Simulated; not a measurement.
# Timings for C3H10OSn: r²SCAN, CCSD(T) and more

C3H10OSn (SMILES CC[CH2][SnH-][OH2+]) has 15 atoms, and is taken here as neutral and with spin multiplicity 1. A run at the CCSD(T)/def2-SVP level (132 basis functions) needed 35 s, on 2 threads of an Intel Xeon at 2.7 GHz. Every run below took under a minute.

Neighbour distances include: Sn–O 2.43 Å, Sn–C 2.25 Å, C–C 1.53 Å, Sn–H 1.79 Å. Single points, run with an electronic-structure code. Settings: core potential. Each run used 2 threads of an Intel Xeon at 2.7 GHz.
- PBE0 (def2-SVPD, 195 functions; also forces): 8.4 s; energy −409.48489 hartree, HOMO–LUMO gap 4.31 eV, dipole 3.00 D
- MP2 (def2-TZVPP, 314 functions; 8 frozen orbitals): 14 s; energy −408.81288 hartree, correlation energy −1.11824 hartree
- CCSD(T) (def2-SVP, 132 functions; 8 frozen orbitals): 35 s; energy −408.29972 hartree, correlation energy −0.83456 hartree

No ratio to PBE0/def2-SVPD is drawn for MP2/def2-TZVPP or CCSD(T)/def2-SVP, since the runs differ in settings.

Another geometry was used too. Neighbour distances include: Sn–O 2.53 Å, Sn–C 2.28 Å, C–C 1.53 Å, Sn–H 1.84 Å. Single point, run with an electronic-structure code. Settings: def2-SVP (132 functions); no search from other starts; core potential. r²SCAN-D4 took 2.4 s on 2 threads of an Intel Xeon at 2.7 GHz. Result: energy −409.65302 hartree.

The CCSD(T)/def2-SVP run was launched with `dft run input.yaml --threads 2 --pin off --max-ram 4350MiB --events-out events.jsonl --progress --plain --runs-dir runs`.

Times are wall-clock times, each measured once on a shared host, where other jobs can slow it. The program was a development build of December 2026, and later builds may differ in speed. Unless noted, its times include a search for a lower state from other starts. Results belong to these settings; their convergence is not shown here.
